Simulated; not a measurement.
# B2PNH: results and run times by method

B2PNH (SMILES [BH+]B1N=P1) has 5 atoms, and is taken here with a charge of +1 and with spin multiplicity 1. A run at the r²SCAN-D4/def2-SVP level (65 basis functions) took 1.2 s, on 1 thread of an Arm Neoverse V2.

Neighbour distances include: P–N 1.58 Å, B–P 1.90 Å, B–N 1.41 Å, B–B 1.53 Å. Single points, run with an electronic-structure code. Each run used 1 thread of an Arm Neoverse V2.
- r²SCAN-D4 (def2-SVP, 65 functions; no search from other starts): 1.2 s; energy −445.70482 hartree
- HF (STO-3G, 25 functions): 0.10 s; energy −439.64623 hartree

No cost ratio is given, since the runs differ in settings.

The r²SCAN-D4/def2-SVP run was launched with `dft run input.yaml --threads 1 --pin off --max-ram 2610MiB --events-out events.jsonl --progress --plain --runs-dir runs`.

Times are wall-clock times, each measured once on a host shared with other jobs, which makes it rough. The program was a development build of December 2026, and later builds may differ in speed. Unless noted, its times include a search for a lower state from other starts. The results hold for the settings shown, and need not be converged.
